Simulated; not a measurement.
# How long does PBE0 take for Hg5H18Te5?

Hg5H18Te5 has 28 atoms, and is taken here with a charge of −1 and with spin multiplicity 2. A run at the PBE0-D4/def2-TZVP level (573 basis functions) needed 13 s, on one NVIDIA H100 GPU and 2 threads of an AMD EPYC 7R13 (Zen 3). Every run below took under a minute.

Neighbour distances: Hg–Te 2.75 Å, Hg–H 1.66 to 1.67 Å, Te–H 1.68 to 1.70 Å. No bond of normal length joins its 9 pieces, which come within 2.75 Å. Single points, run with an electronic-structure code. Settings: def2-TZVP (573 functions); unrestricted; no search from other starts; density fitting; core potential. Hardware for each run: one NVIDIA H100 GPU and 2 threads of an AMD EPYC 7R13 (Zen 3).
- PBE-D4 (started from an earlier run): 9.5 s; energy −2118.43424 hartree
- PBE0-D4: 13 s; energy −2118.32635 hartree
- r²SCANh-D4 (started from an earlier run): 12 s; energy −2118.97441 hartree

No ratio to PBE-D4 is drawn for PBE0-D4 or r²SCANh-D4, because of different settings or a start from an earlier run. The highest filled level lies above zero in at least one run, where the extra charge is then held only by the finite basis.

The PBE0-D4 run was launched with `dft run in.yaml --threads 2 --pin off --events-out ev --progress --plain --max-ram 32768MiB --backend cuda --devices 0, --max-vram 18GiB`.

Times are wall-clock times, each measured once on a shared host, where other jobs can slow it. Other jobs may have used the GPU too. The times of the program are those of a development build of December 2026. Results belong to these settings; their convergence is not shown here.
